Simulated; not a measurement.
# How long does r²SCAN take for GeSi2H5?

GeSi2H5 (SMILES [SiH][SiH2][GeH2+]) has 8 atoms, and is taken here with a charge of +1 and with spin multiplicity 1. A run at the r²SCAN-D4/def2-SVP level (93 basis functions) finished in 1.8 s, on 2 threads of an Intel Xeon Platinum 8259CL (Cascade Lake). Every run below took under ten seconds.

Neighbour distances: Ge–Si 2.59 Å, Si–Si 2.32 Å, Ge–H 1.58 Å, Si–H 1.48 to 1.49 Å. Single points, computed with an electronic-structure code. Hardware for each run: 2 threads of an Intel Xeon Platinum 8259CL (Cascade Lake).
- r²SCAN-D4 (def2-SVP, 93 functions; no search from other starts): 1.8 s; energy −2658.08531 hartree, HOMO–LUMO gap 1.36 eV
- HF (STO-3G, 41 functions): 0.28 s; energy −2625.59105 hartree

No cost ratio is given, since the runs differ in settings.

The r²SCAN-D4/def2-SVP run was launched with `dft run input.yaml --threads 2 --pin off --max-ram 4350MiB --events-out events.jsonl --progress --plain --runs-dir runs`.

Each time is the wall time of a single run on a host shared with other jobs, which makes it rough. The program was a development build of December 2026, and later builds may differ in speed. Unless noted, its times include a search for a lower state from other starts. The results hold for the settings shown, and need not be converged.
